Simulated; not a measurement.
# The cost of calculations on C5H10O2

C5H10O2 (SMILES COC1CC1OC) has 17 atoms, and is taken here as neutral and with spin multiplicity 1. A run at the CCSD(T)/def2-SVP level (148 basis functions) needed 1.7 min, on 2 threads of an Intel Xeon at 2.5 GHz (Skylake/Cascade Lake). Every run below took under five minutes.

Neighbour distances: C–O 1.39 to 1.41 Å, C–C 1.49 to 1.52 Å, C–H 1.09 to 1.11 Å. Single points, run with an electronic-structure code. Each run used 2 threads of an Intel Xeon at 2.5 GHz (Skylake/Cascade Lake).

| Method | Basis | Energy (hartree) | Correlation energy (hartree) | Wall time | Notes |
| --- | --- | --- | --- | --- | --- |
| MP2 | def2-TZVPP (357 functions) | −346.27018 | −1.32045 | 38 s | 7 frozen orbitals |
| CCSD(T) | def2-SVP (148 functions) | −345.71832 | −1.16313 | 1.7 min | 7 frozen orbitals |

No ratio is drawn from the two times, since the runs differ in settings.

Another geometry was used too. Neighbour distances: C–O 1.39 to 1.41 Å, C–C 1.50 to 1.51 Å, C–H 1.08 to 1.10 Å. Single point, computed with an electronic-structure code. Settings: def2-SVP (148 functions); no search from other starts. r²SCAN-D4 took 5.1 s on 2 threads of an Intel Xeon at 2.5 GHz (Skylake/Cascade Lake). Result: energy −346.47099 hartree, HOMO–LUMO gap 7.34 eV.

The CCSD(T)/def2-SVP run was launched with `dft run input.yaml --threads 2 --pin off --max-ram 5220MiB --events-out events.jsonl --progress --plain --runs-dir runs`.

Each time is the wall time of a single run on a host shared with other jobs, which makes it rough. The program was a development build of December 2026, and later builds may differ in speed. Unless noted, its times include a search for a lower state from other starts. Results belong to these settings; their convergence is not shown here.
